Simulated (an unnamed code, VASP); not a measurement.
# What r²SCAN cost for EuFe4As12

The system is a crystal of composition EuFe4As12. A relaxation of the atoms at the r²SCAN level (17 atoms, 6×6×6 k mesh) needed 8.3 min in the unnamed code, on 4 threads of an Arm Neoverse V1.

Starting cell: 17 atoms, space group Im-3, edges of 7.232 Å, angles of 109.5°, 17.13 Å³ per atom. Relaxation of the atoms, computed with the unnamed code. Further output: populations. Settings: plane waves to 500 eV with PAW; a 6×6×6 k mesh; spin-polarised. r²SCAN took 8.3 min on 4 threads of an Arm Neoverse V1. Result: no gap, net moment 5.01 μB.

The cell is the same as at the start above. Single point with forces, stress and populations, run with VASP 6.6.1. Settings: plane waves to 520 eV with PAW (As, Eu, Fe); a 4×4×4 k mesh; spin-polarised; PBE. Result: no gap, pressure 0.1 GPa, largest force 0.016 eV/Å, net moment 5.03 μB.

The r²SCAN run was launched with `dft run input.yaml --threads 4 --pin off --max-ram 10240MiB --backend cpu --events-out ev --progress --plain --runs-dir out`.

Times are wall-clock times, each measured once on a host shared with other jobs, which makes it rough. The times of the unnamed code are those of a development build of December 2026. With spin, its times can include a search for a lower state. Some runs may not have reached the lowest state. Results belong to these settings; their convergence is not shown here.
